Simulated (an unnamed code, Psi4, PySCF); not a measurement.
# Timings for AlHCl2: PBE, CCSDT(Q) and more

AlHCl2 has 4 atoms, and is taken here as neutral and with spin multiplicity 1. A run at the CCSDT(Q)/cc-pVTZ level (116 basis functions) finished in 38 s in the unnamed code, on one NVIDIA H100 GPU and 2 threads of an AMD EPYC 7R13 (Zen 3).

Neighbour distances: Al–Cl 2.08 Å, Al–H 1.56 Å. Single points, run with the unnamed code.

| Method | Basis | Energy (hartree) | Correlation energy (hartree) | HOMO–LUMO gap (eV) | Wall time | Hardware | Notes |
| --- | --- | --- | --- | --- | --- | --- | --- |
| PBE | cc-pVDZ (59 functions) | −1163.04190 | – | 5.67 | 0.99 s | 1 thread, AMD EPYC 7B13 (Zen 3) |  |
| revPBE | cc-pVDZ (59 functions) | −1163.33584 | – | – | 0.96 s | 1 thread, AMD EPYC 7B13 (Zen 3) |  |
| r²SCAN | cc-pVDZ (59 functions) | −1163.47812 | – | – | 2.0 s | 1 thread, AMD EPYC 7B13 (Zen 3) |  |
| HF | cc-pVDZ (59 functions) | −1161.64888 | – | – | 0.66 s | 1 thread, AMD EPYC 7B13 (Zen 3) | unrestricted |
| B3LYP | cc-pVDZ (59 functions) | −1163.61393 | – | – | 1.3 s | 1 thread, AMD EPYC 7B13 (Zen 3) |  |
| PBE0 | cc-pVDZ (59 functions) | −1163.14738 | – | 7.81 | 1.2 s | 1 thread, AMD EPYC 7B13 (Zen 3) |  |
| ωB97M-V | cc-pVDZ (59 functions) | −1163.50670 | – | 11.72 | 4.8 s | 1 thread, AMD EPYC 7B13 (Zen 3) |  |
| PBE-QIDH | cc-pVDZ (59 functions) | −1162.85430 | – | – | 1.5 s | 1 thread, AMD EPYC 7B13 (Zen 3) | 15 frozen orbitals |
| MP2 | cc-pVDZ (59 functions) | −1161.97525 | −0.32637 | – | 0.57 s | 1 thread, AMD EPYC 7B13 (Zen 3) | 15 frozen orbitals |
| RPA@PBE | cc-pVDZ (59 functions) | −1162.16665 | −0.53977 | – | 1.4 s | 1 thread, AMD EPYC 7B13 (Zen 3) | 15 frozen orbitals |
| CCSD(T) | cc-pVDZ (59 functions) | −1162.01435 | −0.36547 | – | 0.99 s | 1 thread, AMD EPYC 7B13 (Zen 3) | 15 frozen orbitals |
| CCSD(T) | cc-pVTZ (116 functions) | −1162.20352 | −0.50500 | – | 34 s | 1 thread, AMD EPYC 7R13 (Zen 3) | 15 frozen orbitals; also forces |
| BCCD(T) | cc-pVDZ (59 functions) | −1162.01439 | −0.36551 | – | 1.2 s | 1 thread, AMD EPYC 7B13 (Zen 3) | 15 frozen orbitals |
| CCSDT | STO-3G (28 functions) | −1148.97878 | −0.04513 | – | 0.42 s | 1 thread, AMD EPYC 7B13 (Zen 3) | 15 frozen orbitals; density fitting |
| CCSDT(Q) | cc-pVDZ (59 functions) | −1162.01573 | −0.36684 | – | 27 s | 1 thread, AMD EPYC 7B13 (Zen 3) | 15 frozen orbitals |
| CCSDT(Q) | cc-pVTZ (116 functions) | −1162.20541 | −0.50688 | – | 38 s | 1 × NVIDIA H100 + 2 threads, AMD EPYC 7R13 (Zen 3) | 15 frozen orbitals |

With matching settings and hardware, RPA@PBE/cc-pVDZ took about 0.69 times as long as r²SCAN/cc-pVDZ, BCCD(T)/cc-pVDZ about 0.60 times and CCSDT(Q)/cc-pVDZ about 13 times. A ratio under one can come from fewer iterations or a quieter host. No ratio to r²SCAN/cc-pVDZ is drawn for some of the others, because of different hardware or settings or a very short run. CCSDT(Q)/cc-pVTZ lies 1.89 millihartree below CCSD(T)/cc-pVTZ.

Another geometry was used too. Neighbour distances: Al–Cl 2.02 Å, Al–H 1.52 Å. Single points, computed with PySCF 2.14.0. Settings: STO-6G (28 functions). Each run used 1 thread of an Arm Neoverse V2.

| Method | Energy (hartree) | Correlation energy (hartree) | HOMO–LUMO gap (eV) | Dipole (D) | Notes |
| --- | --- | --- | --- | --- | --- |
| PBE | −1158.91986 | – | 7.27 | 1.66 |  |
| r²SCAN | −1159.45125 | – | 8.04 | 1.72 |  |
| PBE0 | −1159.08926 | – | 9.80 | 1.82 |  |
| B2PLYP | −1159.00513 | – | – | – | 15 frozen orbitals |
| MP2 | −1157.74816 | −0.03126 | – | – | 15 frozen orbitals |
| CISD | −1157.75764 | −0.04074 | – | – | 15 frozen orbitals |
| CCSD(T) | −1157.75923 | −0.04233 | – | – | 15 frozen orbitals |
| CCSDT | −1157.75943 | −0.04253 | – | – | 15 frozen orbitals |

CCSDT lies 0.20 millihartree below CCSD(T).

The geometry is the same as just above. Single points, run with the unnamed code. Settings: STO-3G (28 functions). Hardware for each run: 1 thread of an Arm Neoverse V1.

| Method | Energy (hartree) | Wall time | Notes |
| --- | --- | --- | --- |
| PBE | −1150.07566 | 1.5 s |  |
| full CI | −1148.97646 | 1.8 s | 15 frozen orbitals |

On like hardware and at like settings, full CI took about 1.2 times as long as PBE.

The geometry is the same as just above. Single points, computed with Psi4 1.11.

| Method | Basis | Energy (hartree) | HOMO–LUMO gap (eV) | Dipole (D) | Hardware | Notes |
| --- | --- | --- | --- | --- | --- | --- |
| revPBE | def2-TZVP (117 functions) | −1163.36946 | 5.92 | 0.43 | 1 thread, Intel Xeon 6975P-C (Granite Rapids) | also forces |
| r²SCAN | def2-TZVP (117 functions) | −1163.51080 | 6.54 | 0.46 | 1 thread, Intel Xeon 6975P-C (Granite Rapids) | also forces |
| PBE0 | def2-SVP (59 functions) | −1162.77456 | 8.01 | 0.53 | 1 thread, Intel Xeon Platinum 8581C (Emerald Rapids) |  |

No ratio to revPBE/def2-TZVP is drawn for r²SCAN/def2-TZVP or PBE0/def2-SVP, since the runs differ in hardware or settings.

The CCSDT(Q)/cc-pVTZ run was launched with `dft run in.yaml --threads 2 --pin off --events-out ev --progress --plain --max-ram 24576MiB --backend cuda --devices 0, --max-vram 18GiB`.

Times are wall-clock times, each measured once on a host shared with other jobs, which makes it rough. Other jobs may have used the GPU too. The unnamed code was a development build of December 2026, and later builds may differ in speed. Unless noted, its times include a search for a lower state from other starts. The results hold for the settings shown, and need not be converged.
